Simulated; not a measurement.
What BLYP and CCSD(T) cost for C2H4FNSi

C2H4FNSi has 9 atoms, and is taken here as neutral and with spin multiplicity 1. A run at the CCSD(T)/def2-TZVPP level (222 basis functions) needed 1.8 min, on 2 threads of an AMD EPYC 7B13 (Zen 3). Every run below took under five minutes.

Neighbour distances include: Si–N 1.79 Å, Si–C 1.91 to 2.21 Å, C–F 1.38 Å, C–N 1.28 Å. Single points, computed with an electronic-structure code. Each one ran with 2 threads of an AMD EPYC 7B13 (Zen 3).

Method     Basis                       Energy (hartree)  Correlation energy (hartree)  HOMO–LUMO gap (eV)  Dipole (D)  Wall time  Notes
BLYP-D4    def2-TZVPP (222 functions)  −522.71914        –                             3.92                –           2.2 s
revPBE-D4  def2-TZVPP (222 functions)  −522.65211        –                             3.91                –           2.4 s
B97M-V     def2-TZVPP (222 functions)  −522.64405        –                             4.65                –           9.5 s
r²SCAN-D4  def2-TZVPP (222 functions)  −522.61753        –                             4.38                1.30        4.9 s      also forces
HSE06-D4   def2-TZVPP (222 functions)  −522.37475        –                             5.70                –           3.9 s
LC-ωPBE    def2-TZVPP (222 functions)  −522.52427        –                             11.72               –           2.9 s
PBE0-D4    def2-TZVPP (222 functions)  −522.39273        –                             6.50                –           3.2 s
B2PLYP     def2-TZVPP (222 functions)  −522.47707        –                             –                   –           7.0 s      9 frozen orbitals
MP2        def2-QZVPP (418 functions)  −521.90789        −0.94389                      –                   –           24 s       9 frozen orbitals
RPA@PBE    def2-TZVPP (222 functions)  −522.29199        −1.41001                      –                   –           5.0 s      9 frozen orbitals
CCSD(T)    def2-TZVPP (222 functions)  −521.88890        −0.94422                      –                   –           1.8 min    9 frozen orbitals

On like hardware and at like settings, B2PLYP/def2-TZVPP took about 3.2 times as long as BLYP-D4/def2-TZVPP, RPA@PBE/def2-TZVPP about 2.3 times and CCSD(T)/def2-TZVPP about 48 times. No ratio to BLYP-D4/def2-TZVPP is drawn for r²SCAN-D4/def2-TZVPP or MP2/def2-QZVPP, since the runs differ in settings.

The CCSD(T)/def2-TZVPP run was launched with:
    dft run in.yaml --threads 2 --pin off --events-out ev --progress --plain --max-ram 4352MiB

Times are wall-clock times, each measured once on a shared host, where other jobs can slow it. The times of the program are those of a development build of December 2026. Unless noted, its times include a search for a lower state from other starts. Results belong to these settings; their convergence is not shown here.
